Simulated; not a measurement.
# The cost of calculations on Si4H4O

Si4H4O (SMILES [Si-]#[Si][SiH]=[O+][SiH3]) has 9 atoms, and is taken here as neutral and with spin multiplicity 1. A run at the r²SCAN-D4/def2-SVP level (106 basis functions) took 1.1 s, on 2 threads of an Intel Xeon 6975P-C (Granite Rapids). Every run below took under ten seconds.

Neighbour distances: Si–Si 2.19 to 2.26 Å, Si–O 1.59 to 1.78 Å, Si–H 1.46 to 1.51 Å. Single points, computed with an electronic-structure code. Each one ran with 2 threads of an Intel Xeon 6975P-C (Granite Rapids).
- r²SCAN-D4 (def2-SVP, 106 functions; no search from other starts): 1.1 s; energy −1234.91193 hartree, HOMO–LUMO gap 0.18 eV
- HF (STO-3G, 45 functions): 0.36 s; energy −1218.35757 hartree

No ratio is drawn from the two times, since the runs differ in settings.

The r²SCAN-D4/def2-SVP run was launched with `dft run input.yaml --threads 2 --pin off --max-ram 4350MiB --events-out events.jsonl --progress --plain --runs-dir runs`.

Each time is the wall time of a single run on a shared host, where other jobs can slow it. The times of the program are those of a development build of December 2026. Unless noted, its times include a search for a lower state from other starts. Results belong to these settings; their convergence is not shown here.
